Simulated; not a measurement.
# Timings for Si3H8S2: PBE, CCSD(T) and more

Si3H8S2 (SMILES [SiH3]S[SiH2]S[SiH3]) has 13 atoms, and is taken here as neutral and with spin multiplicity 1. A run at the CCSD(T)/def2-TZVPP level (322 basis functions) took 5.5 s, on one NVIDIA H100 GPU and 2 threads of an AMD EPYC 7R13 (Zen 3). Every run below took under ten seconds.

Neighbour distances: Si–S 2.13 to 2.15 Å, Si–H 1.48 Å. Single points, computed with an electronic-structure code. Hardware for each run: one NVIDIA H100 GPU and 2 threads of an AMD EPYC 7R13 (Zen 3).

| Method | Basis | Energy (hartree) | Correlation energy (hartree) | HOMO–LUMO gap (eV) | Dipole (D) | Wall time | Notes |
| --- | --- | --- | --- | --- | --- | --- | --- |
| PBE-D4 | def2-TZVPP (322 functions) | −1669.03155 | – | 5.24 | 0.32 | 3.3 s | also forces |
| r²SCAN-D4 | def2-TZVPP (322 functions) | −1669.69601 | – | 5.88 | 0.34 | 3.9 s | also forces |
| B3LYP-D4 | def2-TZVPP (322 functions) | −1669.95391 | – | 6.83 | 0.33 | 4.0 s | also forces |
| PBE0-D4 | def2-TZVPP (322 functions) | −1669.19147 | – | 7.25 | – | 3.3 s |  |
| ωB97X-V | def2-TZVPP (322 functions) | −1669.57279 | – | 11.57 | – | 3.9 s |  |
| B2PLYP | def2-TZVPP (322 functions) | −1669.20002 | – | – | – | 3.0 s | 25 frozen orbitals |
| MP2 | def2-QZVPP (590 functions) | −1667.52706 | −0.79622 | – | – | 4.5 s | 25 frozen orbitals |
| CCSD(T) | def2-TZVPP (322 functions) | −1667.53477 | −0.85328 | – | – | 5.5 s | 25 frozen orbitals |

No ratio to PBE-D4/def2-TZVPP is drawn for the higher levels, because of different settings or a GPU on a shared host.

The CCSD(T)/def2-TZVPP run was launched with `dft run in.yaml --threads 2 --pin off --events-out ev --progress --plain --max-ram 22528MiB --backend cuda --devices 0, --max-vram 18GiB`.

Each time is the wall time of a single run on a host shared with other jobs, which makes it rough. Other jobs may have used the GPU too. The program was a development build of December 2026, and later builds may differ in speed. Unless noted, its times include a search for a lower state from other starts. Results belong to these settings; their convergence is not shown here.
